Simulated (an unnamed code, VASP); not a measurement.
# NaGeF3 at 4 levels of theory: results, times and hardware

The system is a crystal of composition NaGeF3. A run at the HSE06 level (5 atoms, 4×4×4 k mesh) took 54 min in VASP, with 1 MPI rank on an Intel Xeon.

Cell: 5 atoms, space group Pm-3m, edges of 4.348 Å, angles of 90°, 16.44 Å³ per atom. Single points, computed with VASP 6.6.1. Settings: no spin polarisation.

| Method | Basis | k mesh | Gap (eV) | Pressure (GPa) | Wall time | Hardware | Notes |
| --- | --- | --- | --- | --- | --- | --- | --- |
| PBE | PAW (F, Ge_d, Na_pv), 600 eV | 4×4×4 | 1.30 | 2.0 | 18 s | 1 MPI rank, Intel Xeon Platinum 8375C (Ice Lake) | also fields on a grid |
| r²SCAN | PAW (F, Ge_d, Na_pv), 520 eV | 6×6×6 | 1.69 | −0.2 | 50 s | 1 MPI rank, Intel Xeon 6975P-C (Granite Rapids) |  |
| HSE06 | PAW (F, Ge_d, Na_pv), 520 eV | 4×4×4 | 2.15 | 1.0 | 54 min | 1 MPI rank, Intel Xeon |  |

No ratio to PBE is drawn for r²SCAN or HSE06, since the runs differ in hardware and settings. The times of r²SCAN and HSE06 include a first step with PBE, which took 10 s and 13 s.

Starting cell: 5 atoms, space group Pm-3m, edges of 4.340 Å, angles of 90°, 16.35 Å³ per atom. Relaxation of cell and atoms, computed with the unnamed code. Settings: plane waves to 500 eV with PAW; a 6×6×6 k mesh; no spin polarisation; r²SCAN+rVV10. Result: relaxed volume 16.26 Å³/atom, gap 1.48 eV.

Each step of the HSE06 run was launched with `mpirun -np 1 vasp_std > vasp.out`.

Each time is the wall time of a single run on a host shared with other jobs, which makes it rough. Gaps are read on the k mesh, which can miss the band edges. The results hold for the settings shown, and need not be converged.
